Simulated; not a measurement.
# What MP2 and CCSD(T) cost for C5H11BO

C5H11BO (SMILES [BH2-]1[OH+]C2CCCC12) has 18 atoms, and is taken here as neutral and with spin multiplicity 1. A run at the CCSD(T)/def2-SVP level (153 basis functions) took 2.0 min, on 2 threads of an Intel Xeon at 2.5 GHz (Skylake/Cascade Lake). Every run below took under five minutes.

Neighbour distances include: C–O 1.48 Å, B–O 1.74 Å, C–C 1.53 to 1.54 Å, B–C 1.62 Å. Single points, computed with an electronic-structure code. Each one ran with 2 threads of an Intel Xeon at 2.5 GHz (Skylake/Cascade Lake).

| Method | Basis | Energy (hartree) | Correlation energy (hartree) | Wall time | Notes |
| --- | --- | --- | --- | --- | --- |
| MP2 | def2-TZVPP (371 functions) | −296.57458 | −1.20609 | 44 s | 7 frozen orbitals |
| CCSD(T) | def2-SVP (153 functions) | −296.12998 | −1.08881 | 2.0 min | 7 frozen orbitals |

No ratio is drawn from the two times, since the runs differ in settings.

The CCSD(T)/def2-SVP run was launched with `dft run input.yaml --threads 2 --pin off --max-ram 5220MiB --events-out events.jsonl --progress --plain --runs-dir runs`.

Times are wall-clock times, each measured once on a host shared with other jobs, which makes it rough. The program was a development build of December 2026, and later builds may differ in speed. Unless noted, its times include a search for a lower state from other starts. The results hold for the settings shown, and need not be converged.
